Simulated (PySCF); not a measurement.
# GeSiPH7O: results and run times by method

GeSiPH7O (SMILES P[SiH2][O][GeH3]) has 11 atoms, and is taken here as neutral and with spin multiplicity 1. A TDDFT calculation at the PBE0/def2-SVPD level (165 basis functions) finished in 14 s in PySCF, on 1 thread of an Arm Neoverse V2.

Neighbour distances include: Ge–O 1.74 Å, Si–P 2.24 Å, Si–O 1.62 Å, Ge–H 1.49 to 1.50 Å. TDDFT calculations with polarisability, computed with PySCF 2.14.0 (with in-house routines). Settings: density fitting. Hardware for each run: 1 thread of an Arm Neoverse V2.

| Method | Basis | Lowest singlet excitation (eV) | HOMO–LUMO gap (eV) | Wall time | Notes |
| --- | --- | --- | --- | --- | --- |
| PBE0 | def2-SVPD (165 functions) | 5.90 | 7.06 | 14 s | 6 singlets and 2 triplets |
| ωB97X-D | aug-pcSseg-1 (205 functions) | 6.22 | 10.12 | 23 s | 3 singlets and 5 triplets; Tamm–Dancoff; continuum solvent, chloroform |

No cost ratio is given, since the runs differ in settings.

Times are wall-clock times, each measured once on a host shared with other jobs, which makes it rough. The results hold for the settings shown, and need not be converged.
